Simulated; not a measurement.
BSi63 at 2 levels of theory: results, times and hardware

The system is a supercell of composition BSi63 with a charge of −2 per cell. A run at the HSE06 level (64 atoms, 1×1×1 shifted k mesh) needed 41 s, on one NVIDIA GB300 GPU and 32 threads of an Arm Neoverse V2. Every run below took under a minute.

Cell: 64 atoms, edges of 10.866 Å, angles of 90°, 20.04 Å³ per atom. Single points with forces, populations and analysis of states, computed with an electronic-structure code. Settings: a 1×1×1 shifted k mesh; spin-polarised; symmetry off. Each run used one NVIDIA GB300 GPU and 32 threads of an Arm Neoverse V2.

Method  Basis        Gap (eV)  Largest force (eV/Å)  Net moment (μB)  Wall time
r²SCAN  PAW, 500 eV  0.05      0.156                 0.96             7.8 s
HSE06   PAW, 420 eV  –         0.141                 –                41 s

No ratio is drawn from the two times, since the runs differ in settings. At one k point in this cell, the results of HSE06 may be off.

The HSE06 run was launched with:
    dft run in.yaml --threads 32 --pin off --max-ram 171000MiB --runs-dir r --events-out ev --progress --plain --backend cuda --devices 0,

Times are wall-clock times, each measured once on a host shared with other jobs, which makes it rough. Other jobs may have used the GPU too. The times of the program are those of a development build of December 2026. With spin, its times can include a search for a lower state. Gaps lie between the cell's highest filled and lowest empty level on the k mesh. Some runs may not have reached the lowest state. Results belong to these settings; their convergence is not shown here.
